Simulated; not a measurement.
# How long does CCSD(T) take for SnNH2O?

SnNH2O (SMILES [NH]=[Sn-][OH]) has 5 atoms, and is taken here with a charge of −1 and with spin multiplicity 1. A run at the CCSD(T)/def2-SVPD level (91 basis functions) finished in 13 s, on 1 thread of an Arm Neoverse V1.

Neighbour distances: Sn–O 2.19 Å, Sn–N 2.01 Å, O–H 0.98 Å, N–H 1.04 Å. Single points, run with an electronic-structure code. Settings: core potential. Each run used 1 thread of an Arm Neoverse V1.
- PBE0 (def2-TZVPD, 151 functions; also forces): 5.1 s; energy −345.43660 hartree, HOMO–LUMO gap 4.29 eV
- MP2 (def2-TZVPPD, 167 functions; 6 frozen orbitals): 5.7 s; energy −344.69505 hartree, correlation energy −0.81672 hartree
- CCSD(T) (def2-SVPD, 91 functions; 6 frozen orbitals): 13 s; energy −344.27707 hartree, correlation energy −0.56129 hartree

No ratio to PBE0/def2-TZVPD is drawn for MP2/def2-TZVPPD or CCSD(T)/def2-SVPD, since the runs differ in settings.

Another geometry was used too. Neighbour distances: Sn–O 2.28 Å, Sn–N 1.91 Å, O–H 0.95 Å, N–H 1.02 Å. Single point, computed with an electronic-structure code. Settings: def2-SVPD (91 functions); no search from other starts; core potential. r²SCAN-D4 took 2.1 s on 1 thread of an Arm Neoverse V1. Result: energy −345.42875 hartree.

The CCSD(T)/def2-SVPD run was launched with `dft run input.yaml --threads 1 --pin off --max-ram 2610MiB --events-out events.jsonl --progress --plain --runs-dir runs`.

Times are wall-clock times, each measured once on a host shared with other jobs, which makes it rough. The times of the program are those of a development build of December 2026. Unless noted, its times include a search for a lower state from other starts. Results belong to these settings; their convergence is not shown here.
